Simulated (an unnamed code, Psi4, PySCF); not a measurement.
# BrF at 25 levels of theory: results, times and hardware

BrF (SMILES FBr) has 2 atoms, and is taken here as neutral and with spin multiplicity 1. A run at the CCSD(T)/def2-QZVPP level (146 basis functions) needed 3.2 s in the unnamed code, on one NVIDIA H100 GPU and 2 threads of an AMD EPYC 7R13 (Zen 3).

Neighbour distances: Br–F 1.75 Å. Single points, run with the unnamed code.

| Method | Basis | Energy (hartree) | Correlation energy (hartree) | HOMO–LUMO gap (eV) | Wall time | Hardware | Notes |
| --- | --- | --- | --- | --- | --- | --- | --- |
| LDA | def2-TZVPP (79 functions) | −2669.78771 | – | 2.77 | 0.30 s | 2 threads, AMD EPYC 7R13 (Zen 3) |  |
| BLYP-D4 | def2-TZVPP (79 functions) | −2674.00836 | – | 2.86 | 0.35 s | 2 threads, AMD EPYC 7R13 (Zen 3) |  |
| B97M-V | def2-TZVPP (79 functions) | −2673.47903 | – | 3.73 | 1.2 s | 2 threads, AMD EPYC 7R13 (Zen 3) |  |
| r²SCAN-D4 | def2-TZVPP (79 functions) | −2673.92008 | – | – | 1.0 s | 2 threads, Intel Xeon Platinum 8375C (Ice Lake) |  |
| HF | cc-pVTZ (73 functions) | −2671.86546 | – | 13.22 | 1.0 s | 1 thread, Arm Neoverse V2 |  |
| HSE06-D4 | def2-TZVPP (79 functions) | −2673.58568 | – | 4.71 | 0.60 s | 2 threads, AMD EPYC 7R13 (Zen 3) |  |
| PBE0-D4 | def2-TZVPP (79 functions) | −2673.58511 | – | 5.51 | 0.45 s | 2 threads, AMD EPYC 7R13 (Zen 3) |  |
| r²SCAN0-D4 | def2-TZVPP (79 functions) | −2673.90069 | – | 5.81 | 0.90 s | 2 threads, AMD EPYC 7R13 (Zen 3) |  |
| PBE-QIDH | def2-TZVPP (79 functions) | −2673.25936 | – | – | 0.90 s | 2 threads, AMD EPYC 7R13 (Zen 3) | 10 frozen orbitals |
| MP2 | cc-pVTZ (73 functions) | −2672.34508 | −0.47962 | – | 1.2 s | 1 thread, Arm Neoverse V2 | 10 frozen orbitals |
| RPA@PBE | def2-TZVPP (79 functions) | −2672.58355 | −0.78844 | – | 0.70 s | 2 threads, AMD EPYC 7R13 (Zen 3) | 10 frozen orbitals |
| CCSD(T) | def2-TZVPP (79 functions) | −2672.37863 | −0.55300 | – | 1.4 s | 2 threads, AMD EPYC 7R13 (Zen 3) | 10 frozen orbitals |
| CCSD(T) | def2-QZVPP (146 functions) | −2672.75761 | −0.87624 | – | 3.2 s | 1 × NVIDIA H100 + 2 threads, AMD EPYC 7R13 (Zen 3) | 10 frozen orbitals |
| CCSDT | STO-3G (23 functions) | −2642.68180 | −0.04591 | – | 0.18 s | 1 thread, Intel Xeon 6975P-C (Granite Rapids) | 10 frozen orbitals |
| CCSDT(Q) | STO-3G (23 functions) | −2642.68180 | −0.04591 | – | 0.20 s | 1 thread, Intel Xeon 6975P-C (Granite Rapids) | 10 frozen orbitals |
| CCSDTQ | STO-3G (23 functions) | −2642.68180 | −0.04591 | – | 6.9 s | 1 thread, Intel Xeon 6975P-C (Granite Rapids) | 10 frozen orbitals |
| full CI | STO-3G (23 functions) | −2642.68180 | – | – | 0.12 s | 1 thread, Intel Xeon 6975P-C (Granite Rapids) | 10 frozen orbitals |

With matching settings and hardware, CCSD(T)/def2-TZVPP took about 1.1 times as long as B97M-V/def2-TZVPP. No ratio to B97M-V/def2-TZVPP is drawn for the other higher levels, because of different hardware or settings or a very short run.

The geometry is the same as above. Single points, computed with PySCF 2.14.0.

| Method | Basis | Energy (hartree) | Correlation energy (hartree) | HOMO–LUMO gap (eV) | Dipole (D) | Hardware | Notes |
| --- | --- | --- | --- | --- | --- | --- | --- |
| PBE | cc-pVTZ (73 functions) | −2673.54236 | – | 2.90 | 1.21 | 1 thread, Arm Neoverse V2 |  |
| r²SCAN | cc-pVTZ (73 functions) | −2673.95909 | – | 3.38 | 1.24 | 1 thread, Arm Neoverse V2 |  |
| HF | cc-pVTZ (73 functions) | −2671.86546 | – | 13.22 | 1.72 | 1 thread, Intel Xeon 6975P-C (Granite Rapids) |  |
| PBE0 | cc-pVTZ (73 functions) | −2673.62367 | – | 5.54 | 1.35 | 1 thread, Arm Neoverse V2 |  |
| B2PLYP | cc-pVTZ (73 functions) | −2673.56807 | – | – | – | 1 thread, Arm Neoverse V2 | 10 frozen orbitals |
| MP2 | 6-31G* (46 functions) | −2671.88500 | −0.42673 | – | – | 1 thread, Arm Neoverse N1 | 10 frozen orbitals; also forces |
| G₀W₀@PBE0 | cc-pVTZ (73 functions) | – | – | 11.21 | – | 1 thread, Arm Neoverse V2 |  |
| CCSD(T) | cc-pVTZ (73 functions) | −2672.37228 | −0.50682 | – | – | 1 thread, Arm Neoverse V2 | 10 frozen orbitals |

The GW gap is that between quasiparticle levels.

The starting geometry is the same as above. Geometry optimisations, computed with the unnamed code.

| Method | Basis | Energy (hartree) | Correlation energy (hartree) | Dipole (D) | Wall time | Hardware | Notes |
| --- | --- | --- | --- | --- | --- | --- | --- |
| PBE-D4 | def2-TZVPP (79 functions) | −2673.50513 | – | 1.35 | 3.2 s | 2 threads, Intel Xeon at 2.7 GHz |  |
| r²SCAN-D4 | def2-TZVPP (79 functions) | −2673.92017 | – | 1.29 | 5.3 s | 2 threads, Intel Xeon at 2.7 GHz |  |
| B3LYP-D4 | def2-TZVPP (79 functions) | −2674.00940 | – | 1.47 | 4.0 s | 2 threads, Intel Xeon at 2.7 GHz |  |
| B2PLYP | def2-TZVPP (79 functions) | −2673.54355 | – | – | 9.9 s | 2 threads, Intel Xeon at 2.7 GHz | 10 frozen orbitals |
| CCSD(T) | cc-pV(T+d)Z | −2672.37234 | −0.50747 | – | 35 s | 2 threads, Arm Neoverse V1 | 10 frozen orbitals |

No ratio to PBE-D4/def2-TZVPP is drawn for the higher levels, because of different hardware or settings or possibly different numbers of steps.

The geometry is the same as at the start above. Single points, run with Psi4 1.11. Settings: cc-pVTZ (73 functions). Each run used 1 thread of an Intel Xeon at 2.5 GHz (Skylake/Cascade Lake).

| Method | Energy (hartree) | Correlation energy (hartree) | HOMO–LUMO gap (eV) | Dipole (D) | Notes |
| --- | --- | --- | --- | --- | --- |
| PBE | −2673.54235 | – | 2.90 | 1.21 | also forces |
| r²SCAN | −2673.95921 | – | 3.38 | 1.24 |  |
| HF | −2671.86546 | – | 13.22 | 1.72 |  |
| PBE0 | −2673.62367 | – | 5.54 | 1.35 | also forces |
| DSD-PBEP86 | −2673.02086 | – | – | – | 10 frozen orbitals; density fitting for correlation |
| MP2 | −2672.34508 | −0.47962 | – | – | 10 frozen orbitals |
| MP3 | −2672.35017 | −0.48472 | – | – | 10 frozen orbitals |
| CCSD(T) | −2672.37228 | −0.50682 | – | – | 10 frozen orbitals |

MP2 gives 95 % of the correlation energy of CCSD(T).

The CCSD(T)/def2-QZVPP run was launched with `dft run in.yaml --threads 2 --pin off --events-out ev --progress --plain --max-ram 32768MiB --backend cuda --devices 0, --max-vram 18GiB`.

Times are wall-clock times, each measured once on a shared host, where other jobs can slow it. Other jobs may have used the GPU too. The unnamed code was a development build of December 2026, and later builds may differ in speed. Unless noted, its times include a search for a lower state from other starts. Results belong to these settings; their convergence is not shown here.
